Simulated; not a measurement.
# Timings for Hf7PO16: PBE, HSE06 and more

The system is a supercell of composition Hf7PO16 with a charge of −1 per cell. A run at the HSE06 level (24 atoms, 1×1×1 shifted k mesh) finished in 11 s, on one NVIDIA H100 GPU and 2 threads of an AMD EPYC 7R13 (Zen 3), building on an earlier run. Every run below took under a minute.

Cell: 24 atoms, edges of 7.192, 7.352 and 7.330 Å, angles of 58.7°, 60.8° and 60.5°, 11.41 Å³ per atom. Single points with forces, run with an electronic-structure code. Settings: a 1×1×1 shifted k mesh; no spin polarisation. Hardware for each run: one NVIDIA H100 GPU and 2 threads of an AMD EPYC 7R13 (Zen 3).
- PBE (plane waves to 550 eV with PAW (an earlier set)): 3.6 s; gap 3.14 eV, largest force 0.013 eV/Å
- r²SCAN (plane waves to 500 eV with PAW (an earlier set)): 5.9 s; gap 3.49 eV, largest force 0.627 eV/Å
- HSE06 (plane waves to 420 eV with PAW (an earlier set); started from an earlier run; also populations and analysis of states): 11 s; gap 4.51 eV, largest force 0.840 eV/Å

No ratio to PBE is drawn for r²SCAN or HSE06, since the runs differ in settings.

Each time is the wall time of a single run on a host shared with other jobs, which makes it rough. Other jobs may have used the GPU too. The times of the program are those of a development build of December 2026. Gaps lie between the cell's highest filled and lowest empty level on the k mesh. The 1×1×1 mesh is coarse, and a denser one would cost more. The results hold for the settings shown, and need not be converged.
